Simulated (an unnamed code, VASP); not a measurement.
# What r²SCAN cost for HgGeCl4

The system is a crystal of composition HgGeCl4. A relaxation of cell and atoms at the r²SCAN+rVV10 level (6 atoms, 6×6×6 k mesh) took 4.8 min in the unnamed code, on 2 threads of an Arm Neoverse V2.

Starting cell: 6 atoms, space group I-4, edges of 6.653 Å, angles of 121.7°, 121.7° and 87.2°, 33.80 Å³ per atom. Relaxation of cell and atoms, computed with the unnamed code. Settings: plane waves to 500 eV with PAW; a 6×6×6 k mesh; no spin polarisation. r²SCAN+rVV10 took 4.8 min on 2 threads of an Arm Neoverse V2. Result: relaxed volume 26.46 Å³/atom, gap 1.97 eV.

The cell is the same as at the start above. Single point with forces and stress, computed with VASP 6.6.1. Settings: plane waves to 500 eV with PAW (Cl, Ge_d, Hg); a 6×6×6 k mesh; no spin polarisation; PBEsol. Result: gap 2.30 eV, pressure 0.1 GPa, largest force 0.049 eV/Å.

The r²SCAN+rVV10 run was launched with `dft run input.yaml --threads 2 --pin off --max-ram 2211MiB --backend cpu --events-out ev --progress --plain --runs-dir out`.

Times are wall-clock times, each measured once on a shared host, where other jobs can slow it. The times of the unnamed code are those of a development build of December 2026. Gaps are read on the k mesh, which can miss the band edges. Results belong to these settings; their convergence is not shown here.
